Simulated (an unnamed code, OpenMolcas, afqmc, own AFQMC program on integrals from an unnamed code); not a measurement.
# What PBE and CCSDT(Q) cost for AlH2O

AlH2O has 4 atoms, and is taken here as neutral and with spin multiplicity 4, which need not be its ground state. A run at the CCSDT(Q)/cc-pVTZ level (92 basis functions) needed 15 s in the unnamed code, on one NVIDIA H100 GPU and 2 threads of an AMD EPYC 7R13 (Zen 3).

Neighbour distances: Al–O 1.75 Å, Al–H 1.78 Å. Single points, run with the unnamed code.

| Method | Basis | Energy (hartree) | Correlation energy (hartree) | Wall time | Hardware | Notes |
| --- | --- | --- | --- | --- | --- | --- |
| PBE | cc-pVTZ (92 functions) | −318.47270 | – | 2.1 s | 1 × NVIDIA H100 + 2 threads, AMD EPYC 7R13 (Zen 3) | unrestricted |
| r²SCAN | cc-pVTZ (92 functions) | −318.62888 | – | 2.4 s | 1 × NVIDIA H100 + 2 threads, AMD EPYC 7R13 (Zen 3) | unrestricted |
| HF | cc-pVTZ (92 functions) | −317.78842 | – | 2.3 s | 1 thread, AMD EPYC 7R13 (Zen 3) | unrestricted |
| B3LYP | cc-pVTZ (92 functions) | −318.70757 | – | 1.8 s | 1 × NVIDIA H100 + 2 threads, AMD EPYC 7R13 (Zen 3) | unrestricted |
| PBE0 | cc-pVTZ (92 functions) | −318.48424 | – | 1.5 s | 1 × NVIDIA H100 + 2 threads, AMD EPYC 7R13 (Zen 3) | unrestricted |
| ωB97M-V | cc-pVTZ (92 functions) | −318.62458 | – | 2.9 s | 1 × NVIDIA H100 + 2 threads, AMD EPYC 7R13 (Zen 3) | unrestricted |
| B2PLYP | cc-pVTZ (92 functions) | −318.50972 | – | 2.2 s | 1 × NVIDIA H100 + 2 threads, AMD EPYC 7R13 (Zen 3) | 6 frozen orbitals; unrestricted |
| MP2 | 6-31G (26 functions) | −317.80910 | −0.12086 | 0.39 s | 1 thread, Arm Neoverse V2 | 6 frozen orbitals; unrestricted |
| RPA@PBE | cc-pVTZ (92 functions) | −318.27999 | −0.53548 | 2.8 s | 1 × NVIDIA H100 + 2 threads, AMD EPYC 7R13 (Zen 3) | 6 frozen orbitals; unrestricted |
| CCSD(T) | cc-pVTZ (92 functions) | −318.10600 | −0.31757 | 4.6 s | 1 × NVIDIA H100 + 2 threads, AMD EPYC 7R13 (Zen 3) | 6 frozen orbitals; unrestricted |
| CCSD(T) | def2-QZVPP (187 functions) | −318.14005 | −0.33921 | 12 s | 1 × NVIDIA H100 + 1 thread, AMD EPYC 7R13 (Zen 3) | 6 frozen orbitals; unrestricted |
| CCSDT(Q) | cc-pVTZ (92 functions) | −318.10934 | −0.32092 | 15 s | 1 × NVIDIA H100 + 2 threads, AMD EPYC 7R13 (Zen 3) | 6 frozen orbitals; unrestricted |
| CCSDTQ | 6-31G (26 functions) | −317.85098 | −0.16272 | 61 s | 1 × NVIDIA H100 + 2 threads, AMD EPYC 7R13 (Zen 3) | 6 frozen orbitals; unrestricted |
| full CI | 6-31G (26 functions) | −317.85101 | – | 65 s | 1 × NVIDIA H100 + 2 threads, AMD EPYC 7R13 (Zen 3) | 6 frozen orbitals; restricted open-shell |

No ratio to PBE/cc-pVTZ is drawn for the higher levels, because of different hardware or settings or searches for a lower state. CCSDT(Q)/cc-pVTZ lies 3.34 millihartree below CCSD(T)/cc-pVTZ. The T1 diagnostic reaches 0.060, so coupled cluster is less dependable here than usual.

The geometry is the same as above. Single points, run with afqmc (an in-house AFQMC program). Settings: cc-pVDZ (42 functions); unrestricted; 11 correlated electrons; integrals made beforehand.

| Method | Energy (hartree) | Hardware | Notes |
| --- | --- | --- | --- |
| AFQMC/HF | −317.99516 | 1 thread, Intel Xeon Platinum 8259CL (Cascade Lake) | phaseless, with the HF trial state; statistical error 2.51 millihartree |
| AFQMC/HF | −317.99479 | 1 × NVIDIA H100 + 2 threads, AMD EPYC 7R13 (Zen 3) | phaseless, with the HF trial state; statistical error 0.91 millihartree |

Another geometry was used too. Neighbour distances: Al–O 1.73 Å, Al–H 1.58 Å. Single points, computed with OpenMolcas 26.06. Settings: def2-TZVPP (101 functions); unrestricted. Each run used 1 thread of an AMD EPYC 7R43 (Zen 3).

| Method | Energy (hartree) | Dipole (D) |
| --- | --- | --- |
| PBE | −318.43588 | 0.28 |
| r²SCAN | −318.59215 | 0.26 |
| HF | −317.77067 | 3.82 |
| PBE0 | −318.44891 | 0.36 |

The CCSDT(Q)/cc-pVTZ run was launched with `dft run in.yaml --threads 2 --pin off --events-out ev --progress --plain --max-ram 15360MiB --backend cuda --devices 0, --max-vram 18GiB`.

Each time is the wall time of a single run on a shared host, where other jobs can slow it. Other jobs may have used the GPU too. The times of the unnamed code are those of a development build of December 2026. Unless noted, its times include a search for a lower state from other starts. Results belong to these settings; their convergence is not shown here.
